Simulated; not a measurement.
# Timings for CH3AlOSi: r²SCAN and PBE0

CH3AlOSi has 7 atoms, and is taken here as neutral and with spin multiplicity 3, which need not be its ground state. A run at the PBE0/def2-TZVPD level (190 basis functions) took 6.9 s, on 2 threads of an Arm Neoverse V1. Every run below took under ten seconds.

Neighbour distances include: Al–Si 2.60 Å, Si–O 1.69 Å, Al–O 1.77 Å, Si–C 1.95 Å. Single point, computed with an electronic-structure code. Settings: def2-TZVPD (190 functions); unrestricted. PBE0 took 6.9 s on 2 threads of an Arm Neoverse V1. Result: energy −646.72554 hartree.

Another geometry was used too. Neighbour distances include: Al–Si 2.56 Å, Si–O 1.65 Å, Al–O 1.72 Å, Si–C 2.00 Å. Single point, run with an electronic-structure code. Settings: def2-SVP (79 functions); unrestricted; no search from other starts. r²SCAN-D4 took 2.7 s on 2 threads of an Arm Neoverse V1. Result: energy −646.65160 hartree.

The PBE0/def2-TZVPD run was launched with `dft run input.yaml --threads 2 --pin off --max-ram 4350MiB --events-out events.jsonl --progress --plain --runs-dir runs`.

Each time is the wall time of a single run on a host shared with other jobs, which makes it rough. The program was a development build of December 2026, and later builds may differ in speed. Unless noted, its times include a search for a lower state from other starts. Results belong to these settings; their convergence is not shown here.
